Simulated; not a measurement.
# What PBE and CCSD(T) cost for Bi3S3

Bi3S3 has 6 atoms, and is taken here with a charge of +1 and with spin multiplicity 1. A run at the CCSD(T)/def2-SVP level (132 basis functions) finished in 54 s, on 4 threads of an Arm Neoverse N1, building on an earlier run. Every run below took under a minute.

Neighbour distances: Bi–Bi 3.12 Å, Bi–S 2.54 to 2.76 Å. Single points, computed with an electronic-structure code. Settings: no search from other starts; core potential; started from an earlier run. Hardware for each run: 4 threads of an Arm Neoverse N1.

| Method | Basis | Energy (hartree) | Correlation energy (hartree) | HOMO–LUMO gap (eV) | Wall time | Notes |
| --- | --- | --- | --- | --- | --- | --- |
| BLYP-D4 | def2-TZVP (261 functions) | −1838.46521 | – | 1.53 | 7.5 s |  |
| PBE-D4 | def2-TZVP (261 functions) | −1838.11569 | – | 1.58 | 9.0 s | also forces |
| r²SCAN-D4 | def2-TZVP (261 functions) | −1838.72640 | – | 1.86 | 20 s |  |
| CAM-B3LYP-D4 | def2-TZVP (261 functions) | −1838.42708 | – | 5.01 | 20 s |  |
| PBE0-D4 | def2-TZVP (261 functions) | −1838.10346 | – | 3.07 | 21 s |  |
| PBE-QIDH | def2-TZVP (261 functions) | −1837.14818 | – | – | 28 s | 27 frozen orbitals |
| MP2 | def2-TZVP (261 functions) | −1835.04609 | −1.80093 | – | 22 s | 27 frozen orbitals |
| CCSD(T) | def2-SVP (132 functions) | −1833.58705 | −0.78493 | – | 54 s | 27 frozen orbitals |

No ratio to PBE-D4/def2-TZVP is drawn for the higher levels, since the runs differ in settings.

The CCSD(T)/def2-SVP run was launched with `dft run in.yaml --threads 4 --pin off --events-out ev --progress --plain --max-ram 4787MiB`.

Times are wall-clock times, each measured once on a shared host, where other jobs can slow it. The times of the program are those of a development build of December 2026. Results belong to these settings; their convergence is not shown here.
